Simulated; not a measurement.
B64N63 at 2 levels of theory: results, times and hardware

The system is a supercell of composition B64N63. A run at the HSE06 level (127 atoms, 1×1×1 shifted k mesh) finished in 29 s, on one NVIDIA H100 GPU and 4 threads of an AMD EPYC 7R13 (Zen 3). Every run below took under a minute.

Cell: 127 atoms, edges of 9.953, 9.953 and 12.991 Å, angles of 90°, 90° and 120°, 8.78 Å³ per atom. Single points with forces, run with an electronic-structure code. Settings: a 1×1×1 shifted k mesh; spin-polarised; total moment held. Each one ran with one NVIDIA H100 GPU and 4 threads of an AMD EPYC 7R13 (Zen 3).

Method  Basis                         Gap (eV)  Largest force (eV/Å)  Net moment (μB)  Wall time
r²SCAN  PAW (an earlier set), 500 eV  1.17      0.292                 1.00             4.2 s
HSE06   PAW (an earlier set), 420 eV  1.61      0.275                 1.00             29 s

No cost ratio is given, since the runs differ in settings.

Each time is the wall time of a single run on a shared host, where other jobs can slow it. Other jobs may have used the GPU too. The times of the program are those of a development build of December 2026. With spin, its times can include a search for a lower state. Gaps lie between the cell's highest filled and lowest empty level on the k mesh. The 1×1×1 mesh is coarse, and a denser one would cost more. Results belong to these settings; their convergence is not shown here.
